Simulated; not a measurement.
# How long does r²SCAN50 take for CH8NPSi?

CH8NPSi (SMILES CN[SiH2]P) has 12 atoms, and is taken here as neutral and with spin multiplicity 3, which need not be its ground state. A run at the r²SCAN50-D3(BJ)/def2-TZVPP level (258 basis functions) finished in 3.0 min, on 4 threads of an Arm Neoverse V2. Every run below took under five minutes.

Neighbour distances include: Si–P 2.27 Å, Si–N 1.71 Å, C–N 1.45 Å, P–H 1.42 Å. Single point, run with an electronic-structure code. Settings: def2-TZVPP (258 functions); unrestricted. r²SCAN50-D3(BJ) took 3.0 min on 4 threads of an Arm Neoverse V2. Result: energy −728.25393 hartree.

Another geometry was used too. Neighbour distances include: Si–P 2.29 Å, Si–N 1.72 Å, C–N 1.45 Å, P–H 1.38 to 1.41 Å. The geometry need not be a minimum. Single point with forces, run with an electronic-structure code. Settings: pcseg-2 (240 functions); unrestricted. wPBEh took 16 s on 4 threads of an Arm Neoverse V2. Result: energy −728.08390 hartree, dipole 1.85 D.

The r²SCAN50-D3(BJ)/def2-TZVPP run was launched with `dft run in.yaml --threads 4 --pin off --events-out ev --progress --plain --max-ram 10444MiB`.

Each time is the wall time of a single run on a shared host, where other jobs can slow it. The times of the program are those of a development build of December 2026. Unless noted, its times include a search for a lower state from other starts. The results hold for the settings shown, and need not be converged.
